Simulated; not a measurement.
MoTl2S3 at 2 levels of theory: results, times and hardware

The system is a crystal of composition MoTl2S3. A run at the r²SCAN level (6 atoms, 12×12×4 k mesh) took 5.8 min, on 1 thread of an Arm Neoverse N1. Every run below took under ten minutes.

Cell: 6 atoms, space group P-3m1, edges of 3.751, 3.751 and 12.178 Å, angles of 90°, 90° and 120°, 24.73 Å³ per atom. Single points with forces, stress and populations, run with an electronic-structure code. Settings: a 12×12×4 k mesh; spin-polarised. Each one ran with 1 thread of an Arm Neoverse N1.

Method  Basis        Gap (eV)  Pressure (GPa)  Largest force (eV/Å)  Net moment (μB)  Wall time  Notes
PBE     PAW, 420 eV  none      0.0             0.001                 2.12             6.5 min    also bands on a path, DOS and Bader charges
r²SCAN  PAW, 500 eV  none      −0.6            0.090                 2.18             5.8 min

No ratio is drawn from the two times, since the runs differ in settings.

The r²SCAN run was launched with:
    dft run input.yaml --threads 1 --pin off --max-ram 2560MiB --backend cpu --events-out ev --progress --plain --runs-dir out

Times are wall-clock times, each measured once on a shared host, where other jobs can slow it. The times of the program are those of a development build of December 2026. With spin, its times can include a search for a lower state. Some runs may not have reached the lowest state. Results belong to these settings; their convergence is not shown here.
